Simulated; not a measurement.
# BGeH4F at 7 levels of theory: results, times and hardware

BGeH4F (SMILES F[BH][GeH3]) has 7 atoms, and is taken here as neutral and with spin multiplicity 3, which need not be its ground state. A run at the CCSD/aug-cc-pVDZ level (118 basis functions) needed 3.6 min, on 1 thread of an Arm Neoverse V2.

Neighbour distances: B–Ge 2.08 Å, B–F 1.32 Å, Ge–H 1.54 Å, B–H 1.20 Å. Single points, computed with an electronic-structure code. Settings: unrestricted. Hardware for each run: 1 thread of an Arm Neoverse V2.

| Method | Basis | Energy (hartree) | Correlation energy (hartree) | Wall time | Notes |
| --- | --- | --- | --- | --- | --- |
| BLYP | aug-cc-pVDZ (118 functions) | −2203.98199 | – | 28 s |  |
| PBE | aug-cc-pVDZ (118 functions) | −2203.49948 | – | 21 s |  |
| r²SCAN | aug-cc-pVDZ (118 functions) | −2203.88856 | – | 47 s |  |
| HF | aug-cc-pVDZ (118 functions) | −2201.67384 | – | 9.6 s |  |
| B3LYP | 6-31G* (73 functions) | −2203.73616 | – | 11 s |  |
| MP2 | aug-cc-pVDZ (118 functions) | −2202.08135 | −0.40751 | 11 s | 11 frozen orbitals |
| CCSD | aug-cc-pVDZ (118 functions) | −2202.12134 | −0.44750 | 3.6 min | 11 frozen orbitals |

No ratio to PBE/aug-cc-pVDZ is drawn for the higher levels, because of different settings or searches for a lower state. MP2/aug-cc-pVDZ gives 91 % of the correlation energy of CCSD/aug-cc-pVDZ.

The CCSD/aug-cc-pVDZ run was launched with `dft run molecule.yaml --threads 1 --pin off --max-ram 2610MiB --events-out events.jsonl --progress --plain --runs-dir runs`.

Each time is the wall time of a single run on a host shared with other jobs, which makes it rough. The program was a development build of December 2026, and later builds may differ in speed. Unless noted, its times include a search for a lower state from other starts. The results hold for the settings shown, and need not be converged.
